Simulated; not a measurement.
# C5H4FOS: results and run times by method

C5H4FOS (SMILES C=C(F)c1co[cH+]s1) has 12 atoms, and is taken here with a charge of +1 and with spin multiplicity 1. A run at the r²SCAN-D4/def2-SVP level (136 basis functions) needed 2.0 s, on 4 threads of an Arm Neoverse V1. Every run below took under ten seconds.

Neighbour distances include: C–S 1.68 to 1.74 Å, C–F 1.34 Å, C–O 1.29 to 1.33 Å, C–C 1.33 to 1.45 Å. Single points, computed with an electronic-structure code. Each one ran with 4 threads of an Arm Neoverse V1.
- r²SCAN-D4 (def2-SVP, 136 functions; no search from other starts): 2.0 s; energy −765.25002 hartree
- HF (STO-3G, 48 functions): 0.20 s; energy −754.16924 hartree

No ratio is drawn from the two times, since the runs differ in settings.

The r²SCAN-D4/def2-SVP run was launched with `dft run input.yaml --threads 4 --pin off --max-ram 7830MiB --events-out events.jsonl --progress --plain --runs-dir runs`.

Times are wall-clock times, each measured once on a host shared with other jobs, which makes it rough. The times of the program are those of a development build of December 2026. Unless noted, its times include a search for a lower state from other starts. Results belong to these settings; their convergence is not shown here.
